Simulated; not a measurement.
# Timings for InSi2HF2: r²SCAN, CCSD(T) and more

InSi2HF2 has 6 atoms, and is taken here with a charge of +1 and with spin multiplicity 2. A run at the CCSD(T)/def2-SVP level (95 basis functions) took 26 s, on 2 threads of an Intel Xeon Platinum 8259CL (Cascade Lake). Every run below took under a minute.

Neighbour distances: Si–Si 2.38 Å, Si–F 1.68 to 1.73 Å, Si–H 1.49 Å. No bond of normal length joins Si2HF2 and In, which come within 2.49 Å. Single points, run with an electronic-structure code. Settings: unrestricted; core potential. Each one ran with 2 threads of an Intel Xeon Platinum 8259CL (Cascade Lake).
- MP2 (def2-TZVPP, 210 functions; 16 frozen orbitals): 21 s; energy −967.45464 hartree, correlation energy −0.94658 hartree
- CCSD(T) (def2-SVP, 95 functions; 16 frozen orbitals): 26 s; energy −966.67999 hartree, correlation energy −0.63712 hartree

No cost ratio is given, since the runs differ in settings.

Another geometry was used too. Neighbour distances: Si–Si 2.26 Å, Si–F 1.64 to 1.74 Å, Si–H 1.47 Å. No bond of normal length joins Si2HF2 and In, which come within 2.59 Å. Single point, run with an electronic-structure code. Settings: def2-SVP (95 functions); unrestricted; no search from other starts; core potential. r²SCAN-D4 took 4.8 s on 2 threads of an Intel Xeon Platinum 8259CL (Cascade Lake). Result: energy −968.80367 hartree.

The CCSD(T)/def2-SVP run was launched with `dft run input.yaml --threads 2 --pin off --max-ram 4350MiB --events-out events.jsonl --progress --plain --runs-dir runs`.

Each time is the wall time of a single run on a shared host, where other jobs can slow it. The times of the program are those of a development build of December 2026. Unless noted, its times include a search for a lower state from other starts. Results belong to these settings; their convergence is not shown here.
